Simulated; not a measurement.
# What PBE and r²SCAN cost for BaPbF6

The system is a crystal of composition BaPbF6. A relaxation of cell and atoms at the r²SCAN level (8 atoms, 6×6×6 k mesh) needed 58 s, on 1 thread of an Intel Xeon 6975P-C (Granite Rapids). Every run below took under a minute.

Starting cell: 8 atoms, space group R-3m, edges of 5.157 Å, angles of 97.3°, 16.69 Å³ per atom. Relaxations of cell and atoms, run with an electronic-structure code. Settings: a 6×6×6 k mesh; no spin polarisation.

| Method | Basis | Relaxed volume (Å³/atom) | Gap (eV) | Wall time | Hardware |
| --- | --- | --- | --- | --- | --- |
| PBE-D3(BJ) | PAW, 420 eV | 16.30 | 2.95 | 57 s | 1 thread, Intel Xeon Platinum 8259CL (Cascade Lake) |
| r²SCAN | PAW, 500 eV | 15.86 | 3.87 | 58 s | 1 thread, Intel Xeon 6975P-C (Granite Rapids) |

No ratio is drawn from the two times, since the runs differ in hardware and settings.

The r²SCAN run was launched with `dft run input.yaml --threads 1 --pin off --max-ram 2560MiB --backend cpu --events-out ev --progress --plain --runs-dir out`.

Each time is the wall time of a single run on a host shared with other jobs, which makes it rough. The program was a development build of December 2026, and later builds may differ in speed. Gaps are read on the k mesh, which can miss the band edges. Results belong to these settings; their convergence is not shown here.
